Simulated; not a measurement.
# What LDA and r²SCAN cost for C3H6BN

C3H6BN has 11 atoms, and is taken here with a charge of −1 and with spin multiplicity 2. A run at the r²SCAN/def2-TZVP level (191 basis functions) finished in 12 s, on 2 threads of an Arm Neoverse V2.

Neighbour distances include: C–N 1.23 to 1.59 Å, C–C 1.48 to 1.51 Å, B–C 1.53 Å, C–H 1.08 to 1.09 Å. Single points, computed with an electronic-structure code. Settings: unrestricted. Hardware for each run: 2 threads of an Arm Neoverse V2.

| Method | Basis | Energy (hartree) | Wall time | Notes |
| --- | --- | --- | --- | --- |
| LDA | aug-pcseg-2 (368 functions) | −195.67739 | 58 s |  |
| r²SCAN | def2-TZVP (191 functions) | −197.38000 | 12 s | also forces |

No cost ratio is given, since the runs differ in settings.

The r²SCAN/def2-TZVP run was launched with `dft run in.yaml --threads 2 --pin off --events-out ev --progress --plain --max-ram 4352MiB`.

Times are wall-clock times, each measured once on a shared host, where other jobs can slow it. The program was a development build of December 2026, and later builds may differ in speed. Unless noted, its times include a search for a lower state from other starts. The results hold for the settings shown, and need not be converged.
